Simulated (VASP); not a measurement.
# Timings for CaBSiH: PBE and PBE0

The system is a crystal of composition CaBSiH. A run at the PBE0 level (4 atoms, 3×3×2 k mesh) needed 97 s in VASP, with 1 MPI rank on an AMD EPYC (Zen 5). Every run below took under ten minutes.

Starting cell: 4 atoms, space group P3m1, edges of 3.876, 3.876 and 4.513 Å, angles of 90°, 90° and 120°, 14.68 Å³ per atom. Relaxation of cell and atoms, computed with VASP 6.6.1. Settings: plane waves to 500 eV with PAW (B, Ca_sv, H, Si); an 8×8×6 k mesh; no spin polarisation. PBE took 8.0 min with 1 MPI rank on an AMD EPYC 9R14 (Zen 4). Result: relaxed volume 13.01 Å³/atom, gap 0.39 eV.

The cell is the same as at the start above. Single point with forces and stress, computed with VASP 6.6.1. Settings: plane waves to 420 eV with PAW (B, Ca_sv, H, Si); a 3×3×2 k mesh; no spin polarisation. PBE0 took 97 s with 1 MPI rank on an AMD EPYC (Zen 5). Result: no gap, pressure −13.0 GPa, largest force 1.401 eV/Å.

The forces show that the atoms are well away from equilibrium. The time of PBE0 includes a first step with PBE, which took 7.3 s.

Each step of the PBE0 run was launched with `mpirun -np 1 vasp_std > vasp.out`.

Times are wall-clock times, each measured once on a shared host, where other jobs can slow it. Gaps are read on the k mesh, which can miss the band edges. The 3×3×2 mesh is coarse, and a denser one would cost more. Results belong to these settings; their convergence is not shown here.
